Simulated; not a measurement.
# Timings for C4H10AlB: HF and r²SCAN

C4H10AlB (SMILES [BH2][Al]([CH3])[CH2]C=C) has 16 atoms, and is taken here as neutral and with spin multiplicity 1. A run at the r²SCAN-D4/def2-SVP level (138 basis functions) needed 1.5 s, on 2 threads of an Intel Xeon 6975P-C (Granite Rapids). Every run below took under ten seconds.

Neighbour distances include: Al–C 2.00 to 2.04 Å, Al–B 2.09 Å, C–C 1.33 to 1.48 Å, C–H 1.08 to 1.10 Å. Single points, computed with an electronic-structure code. Each one ran with 2 threads of an Intel Xeon 6975P-C (Granite Rapids).

| Method | Basis | Energy (hartree) | HOMO–LUMO gap (eV) | Wall time | Notes |
| --- | --- | --- | --- | --- | --- |
| r²SCAN-D4 | def2-SVP (138 functions) | −425.28168 | 1.80 | 1.5 s | no search from other starts |
| HF | STO-3G (44 functions) | −418.78271 | – | 0.18 s |  |

No cost ratio is given, since the runs differ in settings.

The r²SCAN-D4/def2-SVP run was launched with `dft run input.yaml --threads 2 --pin off --max-ram 5220MiB --events-out events.jsonl --progress --plain --runs-dir runs`.

Each time is the wall time of a single run on a shared host, where other jobs can slow it. The program was a development build of December 2026, and later builds may differ in speed. Unless noted, its times include a search for a lower state from other starts. Results belong to these settings; their convergence is not shown here.
